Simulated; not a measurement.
C4H12N2O2W at 3 levels of theory: results, times and hardware

C4H12N2O2W has 21 atoms, and is taken here as neutral and with spin multiplicity 3, which need not be its ground state. A run at the PBE0-D4/def2-TZVP level (360 basis functions) took 50 s, on 4 threads of an Arm Neoverse V2.

Neighbour distances: W–O 1.73 Å, W–N 1.96 Å, C–N 1.45 Å, C–H 1.10 to 1.11 Å. Single points, run with an electronic-structure code. Settings: def2-TZVP (360 functions); unrestricted; no search from other starts; core potential. Hardware for each run: 4 threads of an Arm Neoverse V2.

Method     Energy (hartree)  Wall time  Notes
PBE-D4     −486.45575        36 s       started from an earlier run
r²SCAN-D4  −486.70552        76 s       started from an earlier run
PBE0-D4    −486.39902        50 s

No ratio to PBE-D4 is drawn for r²SCAN-D4 or PBE0-D4, because of different settings or a start from an earlier run.

The PBE0-D4 run was launched with:
    dft run in.yaml --threads 4 --pin off --events-out ev --progress --plain --max-ram 4787MiB

Each time is the wall time of a single run on a host shared with other jobs, which makes it rough. The program was a development build of December 2026, and later builds may differ in speed. Results belong to these settings; their convergence is not shown here.
